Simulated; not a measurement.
# Li2HgSiTe4 at 3 levels of theory: results, times and hardware

The system is a crystal of composition Li2HgSiTe4. A run at the r²SCAN level (8 atoms, 6×6×6 k mesh) took 39 s, on 2 threads of an Arm Neoverse V1. Every run below took under five minutes.

Cell: 8 atoms, space group I-42m, edges of 7.688 Å, angles of 132.2°, 132.2° and 70°, 30.59 Å³ per atom. Single points with forces and stress, computed with an electronic-structure code. Settings: a 6×6×6 k mesh; no spin polarisation. Each run used 2 threads of an Arm Neoverse V1.
- PBE (plane waves to 420 eV with PAW; also bands on a path): 25 s; gap 0.85 eV, pressure 0.8 GPa, largest force 0.161 eV/Å
- r²SCAN (plane waves to 500 eV with PAW): 39 s; gap 1.15 eV, pressure 0.0 GPa, largest force 0.001 eV/Å

No cost ratio is given, since the runs differ in settings.

Starting cell: 8 atoms, space group I-42m, edges of 7.612 Å, angles of 132.2°, 132.2° and 69.9°, 29.64 Å³ per atom. Relaxation of cell and atoms, computed with an electronic-structure code. Settings: plane waves to 500 eV with PAW; a 6×6×6 k mesh; no spin polarisation. r²SCAN+rVV10 took 92 s on 4 threads of an Arm Neoverse V2. Result: relaxed volume 29.95 Å³/atom, gap 1.18 eV.

The r²SCAN run was launched with `dft run input.yaml --threads 2 --pin off --max-ram 3686MiB --backend cpu --events-out ev --progress --plain --runs-dir out`.

Times are wall-clock times, each measured once on a host shared with other jobs, which makes it rough. The program was a development build of December 2026, and later builds may differ in speed. Gaps are read on the k mesh, which can miss the band edges. The results hold for the settings shown, and need not be converged.
